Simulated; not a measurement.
# How long does r²SCAN take for CH2F3LiSi?

CH2F3LiSi (SMILES C1[F+][Li-3]23[F+][Si]12[F+]3) has 8 atoms, and is taken here as neutral and with spin multiplicity 1. A run at the r²SCAN-D4/def2-SVP level (93 basis functions) took 4.2 s, on 1 thread of an Arm Neoverse V1. Every run below took under ten seconds.

Neighbour distances include: Si–F 1.77 to 1.78 Å, Si–C 1.96 Å, Li–Si 2.56 Å, C–F 1.43 Å. Single points, computed with an electronic-structure code. Each run used 1 thread of an Arm Neoverse V1.
- r²SCAN-D4 (def2-SVP, 93 functions; no search from other starts): 4.2 s; energy −635.45725 hartree
- HF (STO-3G, 36 functions): 0.30 s; energy −625.79043 hartree

No cost ratio is given, since the runs differ in settings.

The r²SCAN-D4/def2-SVP run was launched with `dft run input.yaml --threads 1 --pin off --max-ram 2610MiB --events-out events.jsonl --progress --plain --runs-dir runs`.

Each time is the wall time of a single run on a shared host, where other jobs can slow it. The times of the program are those of a development build of December 2026. Unless noted, its times include a search for a lower state from other starts. The results hold for the settings shown, and need not be converged.
